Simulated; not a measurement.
# Co3Br6 at 2 levels of theory: results, times and hardware

Co3Br6 has 9 atoms, and is taken here with a charge of +1 and with spin multiplicity 1. A run at the PBE0-D4/def2-SVP level (285 basis functions) finished in 2.2 min, on 4 threads of an Arm Neoverse V2.

Neighbour distances: Co–Br 2.25 to 2.54 Å, Co–Co 2.46 to 2.53 Å. Single points, computed with an electronic-structure code. Settings: def2-SVP (285 functions); no search from other starts. Each one ran with 4 threads of an Arm Neoverse V2.

| Method | Energy (hartree) | HOMO–LUMO gap (eV) | Wall time | Notes |
| --- | --- | --- | --- | --- |
| PBE-D4 | −19587.84153 | – | 38 s | started from an earlier run |
| PBE0-D4 | −19588.17828 | 2.06 | 2.2 min |  |

No ratio is drawn from the two times, since the runs differ in settings.

The PBE0-D4 run was launched with `dft run in.yaml --threads 4 --pin off --events-out ev --progress --plain --max-ram 6963MiB`.

Each time is the wall time of a single run on a host shared with other jobs, which makes it rough. The program was a development build of December 2026, and later builds may differ in speed. The results hold for the settings shown, and need not be converged.
